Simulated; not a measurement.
# SnH5SBr at 11 levels of theory: results, times and hardware

SnH5SBr has 8 atoms, and is taken here as neutral and with spin multiplicity 1. A run at the CCSD(T)/def2-TZVPP level (210 basis functions) needed 2.4 min, on 4 threads of an Arm Neoverse V1. Every run below took under five minutes.

Neighbour distances: Sn–Br 2.93 Å, Sn–S 2.66 Å, Sn–H 1.69 to 1.73 Å, S–H 1.34 to 1.44 Å. The geometry comes from a search for a transition state. Single points, computed with an electronic-structure code. Settings: core potential. Hardware for each run: 4 threads of an Arm Neoverse V1.

| Method | Basis | Energy (hartree) | Correlation energy (hartree) | HOMO–LUMO gap (eV) | Wall time | Notes |
| --- | --- | --- | --- | --- | --- | --- |
| BLYP-D4 | def2-TZVPP (210 functions) | −3189.62190 | – | – | 2.1 s |  |
| PBE-D4 | def2-TZVPP (210 functions) | −3189.08897 | – | – | 1.9 s |  |
| B97M-V | def2-TZVPP (210 functions) | −3189.09220 | – | – | 9.0 s |  |
| r²SCAN-D4 | def2-TZVPP (210 functions) | −3189.69077 | – | – | 4.3 s |  |
| B3LYP-D4 | def2-TZVPP (210 functions) | −3189.78762 | – | – | 2.8 s |  |
| PBE0-D4 | def2-TZVPP (210 functions) | −3189.22141 | – | 5.17 | 2.9 s |  |
| ωB97M-V | def2-TZVPP (210 functions) | −3189.41317 | – | – | 9.5 s |  |
| PBE-QIDH | def2-TZVPP (210 functions) | −3188.62231 | – | – | 5.5 s | 18 frozen orbitals |
| MP2 | def2-QZVPP (391 functions) | −3187.62651 | −1.37341 | – | 18 s | 18 frozen orbitals |
| RPA@PBE | def2-TZVPP (210 functions) | −3187.42168 | −1.29109 | – | 4.8 s | 18 frozen orbitals |
| CCSD(T) | def2-TZVPP (210 functions) | −3187.07637 | −0.88642 | – | 2.4 min | 18 frozen orbitals |

At the same numerical settings on the same kind of machine, PBE-QIDH/def2-TZVPP took about 2.9 times as long as PBE-D4/def2-TZVPP, RPA@PBE/def2-TZVPP about 2.5 times and CCSD(T)/def2-TZVPP about 76 times. No ratio to PBE-D4/def2-TZVPP is drawn for MP2/def2-QZVPP, since the runs differ in settings.

The CCSD(T)/def2-TZVPP run was launched with `dft run in.yaml --threads 4 --pin off --events-out ev --progress --plain --max-ram 9574MiB`.

Times are wall-clock times, each measured once on a shared host, where other jobs can slow it. The times of the program are those of a development build of December 2026. Unless noted, its times include a search for a lower state from other starts. Results belong to these settings; their convergence is not shown here.
